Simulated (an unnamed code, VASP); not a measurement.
# How long does r²SCAN take for Lu2In6?

The system is a slab of composition Lu2In6. A relaxation of the atoms at the r²SCAN level (8 atoms, 8×8×1 k mesh) took 5.0 min in the unnamed code, on 4 threads of an Arm Neoverse V1.

Starting cell: 8 atoms, edges of 4.521, 4.566 and 21.992 Å, angles of 90°. Relaxation of the atoms, run with the unnamed code. Further output: fields on a grid. Settings: plane waves to 500 eV with PAW; an 8×8×1 k mesh; no spin polarisation. r²SCAN took 5.0 min on 4 threads of an Arm Neoverse V1. Result: no gap.

Another structure of this composition: 8 atoms, edges of 4.612, 4.612 and 23.918 Å, angles of 90°. Single point with forces and stress, run with VASP 6.6.1. Settings: plane waves to 520 eV with PAW (In_d, Lu); a 6×6×1 k mesh; no spin polarisation; PBE, with 1 MPI rank on an Intel Xeon Platinum 8488C (Sapphire Rapids). Result: no gap, largest force 0.223 eV/Å.

The r²SCAN run was launched with `dft run input.yaml --threads 4 --pin off --max-ram 10240MiB --backend cpu --events-out ev --progress --plain --runs-dir out`.

Each time is the wall time of a single run on a shared host, where other jobs can slow it. The unnamed code was a development build of December 2026, and later builds may differ in speed. Results belong to these settings; their convergence is not shown here.
